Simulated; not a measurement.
# Timings for Al47N48: PBE, HSE06 and more

The system is a supercell of composition Al47N48 with a charge of −1 per cell. A run at the HSE06 level (95 atoms, 1×1×1 shifted k mesh) finished in 92 s, on one NVIDIA H100 GPU and 4 threads of an AMD EPYC 7R13 (Zen 3), building on an earlier run. Every run below took under five minutes.

Cell: 95 atoms, edges of 10.843, 10.843 and 10.036 Å, angles of 90°, 90° and 120°, 10.76 Å³ per atom. Single points with forces, run with an electronic-structure code. Settings: no spin polarisation. Each one ran with one NVIDIA H100 GPU and 4 threads of an AMD EPYC 7R13 (Zen 3).

| Method | Basis | k mesh | Gap (eV) | Largest force (eV/Å) | Wall time | Notes |
| --- | --- | --- | --- | --- | --- | --- |
| PBE | PAW, 420 eV | 2×2×2 shifted | none | 0.079 | 7.2 s | started from an earlier run; also populations and analysis of states |
| r²SCAN | PAW, 500 eV | 1×1×1 shifted | none | 0.161 | 3.0 s |  |
| HSE06 | PAW, 420 eV | 1×1×1 shifted | 0.30 | 0.118 | 92 s | started from an earlier run; also populations and analysis of states |

No ratio to PBE is drawn for r²SCAN or HSE06, since the runs differ in settings.

Times are wall-clock times, each measured once on a shared host, where other jobs can slow it. Other jobs may have used the GPU too. The times of the program are those of a development build of December 2026. Gaps lie between the cell's highest filled and lowest empty level on the k mesh. The 1×1×1 mesh is coarse, and a denser one would cost more. The results hold for the settings shown, and need not be converged.
